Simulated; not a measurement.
How long does PBE0 take for C6H8AsCu?

C6H8AsCu has 16 atoms, and is taken here with a charge of +1 and with spin multiplicity 2. A run at the PBE0-D4/def2-TZVP level (327 basis functions) needed 26 s, on one NVIDIA H100 GPU and 2 threads of an AMD EPYC 7R13 (Zen 3). Every run below took under five minutes.

Neighbour distances include: Cu–As 2.29 Å, Cu–C 1.89 Å, C–C 1.40 to 1.41 Å, As–H 1.51 Å. Single points, computed with an electronic-structure code. Settings: def2-TZVP (327 functions); unrestricted. Each run used one NVIDIA H100 GPU and 2 threads of an AMD EPYC 7R13 (Zen 3).

Method   Energy (hartree)  Wall time  Notes
PBE-D4   −4108.77735       15 s       no search from other starts; started from an earlier run
B97M-V   −4108.90864       69 s
PBE0-D4  −4108.85121       26 s       no search from other starts

No ratio to PBE-D4 is drawn for B97M-V or PBE0-D4, since the runs differ in settings.

The PBE0-D4 run was launched with:
    dft run in.yaml --threads 2 --pin off --events-out ev --progress --plain --max-ram 32768MiB --backend cuda --devices 0, --max-vram 18GiB

Times are wall-clock times, each measured once on a host shared with other jobs, which makes it rough. Other jobs may have used the GPU too. The program was a development build of December 2026, and later builds may differ in speed. Unless noted, its times include a search for a lower state from other starts. The results hold for the settings shown, and need not be converged.
